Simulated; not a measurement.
Co2Ge: results and run times by method

The system is a crystal of composition Co2Ge. A run at the r²SCAN level (3 atoms, 18×18×6 k mesh) needed 2.1 min, on 1 thread of an Intel Xeon Platinum 8259CL (Cascade Lake). Every run below took under five minutes.

Starting cell: 3 atoms, space group P-3m1, edges of 2.703, 2.703 and 5.819 Å, angles of 90°, 90° and 120°, 12.27 Å³ per atom. Relaxation of cell and atoms, run with an electronic-structure code. Further output: populations. Settings: plane waves to 420 eV with PAW; an 18×18×6 k mesh; spin-polarised. PBE took 2.7 min on 1 thread of an Intel Xeon Platinum 8259CL (Cascade Lake). Result: relaxed volume 12.33 Å³/atom, no gap, net moment 2.57 μB.

Another cell: 3 atoms, space group P-3m1, edges of 2.705, 2.705 and 5.837 Å, angles of 90°, 90° and 120°, 12.33 Å³ per atom. Single point with forces, stress and populations, computed with an electronic-structure code. Settings: plane waves to 500 eV with PAW; an 18×18×6 k mesh; spin-polarised. r²SCAN took 2.1 min on 1 thread of an Intel Xeon Platinum 8259CL (Cascade Lake). Result: no gap, pressure −2.1 GPa, largest force 0.422 eV/Å, net moment 3.31 μB.

The r²SCAN run was launched with:
    dft run input.yaml --threads 1 --pin off --max-ram 2560MiB --backend cpu --events-out ev --progress --plain --runs-dir out

Each time is the wall time of a single run on a host shared with other jobs, which makes it rough. The times of the program are those of a development build of December 2026. With spin, its times can include a search for a lower state. Some runs may not have reached the lowest state. Results belong to these settings; their convergence is not shown here.
